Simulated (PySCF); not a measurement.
# C2H5ORb: results and run times by method

C2H5ORb has 9 atoms, and is taken here as neutral and with spin multiplicity 1. A run at the PBE0-D3(BJ)/ma-def2-TZVP level (172 basis functions) needed 7.0 s in PySCF, on 1 thread of an Arm Neoverse V1.

Neighbour distances: Rb–O 2.39 Å, C–O 1.36 Å, C–C 1.53 Å, C–H 1.10 to 1.12 Å. Single points, run with PySCF 2.14.0 (with in-house routines). Settings: ma-def2-TZVP (172 functions); density fitting; core potential. Each run used 1 thread of an Arm Neoverse V1.

| Method | Energy (hartree) | HOMO–LUMO gap (eV) | Dipole (D) | Wall time |
| --- | --- | --- | --- | --- |
| BLYP-D3(BJ) | −178.53495 | 1.33 | 9.40 | 13 s |
| PBE-D3(BJ) | −178.42508 | 1.47 | 9.41 | 12 s |
| r²SCAN-D3(BJ) | −178.54129 | 2.35 | 9.55 | 22 s |
| HF | −177.37243 | 7.71 | 9.59 | 1.7 s |
| PBE0-D3(BJ) | −178.43494 | 3.30 | 9.46 | 7.0 s |

With matching settings and hardware, PBE0-D3(BJ) took about 0.59 times as long as PBE-D3(BJ). A ratio under one can come from fewer iterations or a quieter host. No ratio to PBE-D3(BJ) is drawn for r²SCAN-D3(BJ), since the runs differ in settings.

Each time is the wall time of a single run on a host shared with other jobs, which makes it rough. The results hold for the settings shown, and need not be converged.
